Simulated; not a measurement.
# How long does r²SCAN take for C3H8Ga?

C3H8Ga (SMILES C[CH+][CH2][GaH2]) has 12 atoms, and is taken here with a charge of +1 and with spin multiplicity 1. A run at the r²SCAN-D4/def2-SVP level (114 basis functions) took 1.5 s, on 2 threads of an Intel Xeon at 2.7 GHz. Every run below took under ten seconds.

Neighbour distances: Ga–C 2.34 Å, C–C 1.36 to 1.47 Å, Ga–H 1.56 Å, C–H 1.09 to 1.10 Å. Single points, run with an electronic-structure code. Hardware for each run: 2 threads of an Intel Xeon at 2.7 GHz.

| Method | Basis | Energy (hartree) | Wall time | Notes |
| --- | --- | --- | --- | --- |
| r²SCAN-D4 | def2-SVP (114 functions) | −2043.26331 | 1.5 s | no search from other starts |
| HF | STO-3G (41 functions) | −2017.50563 | 0.38 s |  |

No cost ratio is given, since the runs differ in settings.

The r²SCAN-D4/def2-SVP run was launched with `dft run input.yaml --threads 2 --pin off --max-ram 4350MiB --events-out events.jsonl --progress --plain --runs-dir runs`.

Times are wall-clock times, each measured once on a shared host, where other jobs can slow it. The times of the program are those of a development build of December 2026. Unless noted, its times include a search for a lower state from other starts. The results hold for the settings shown, and need not be converged.
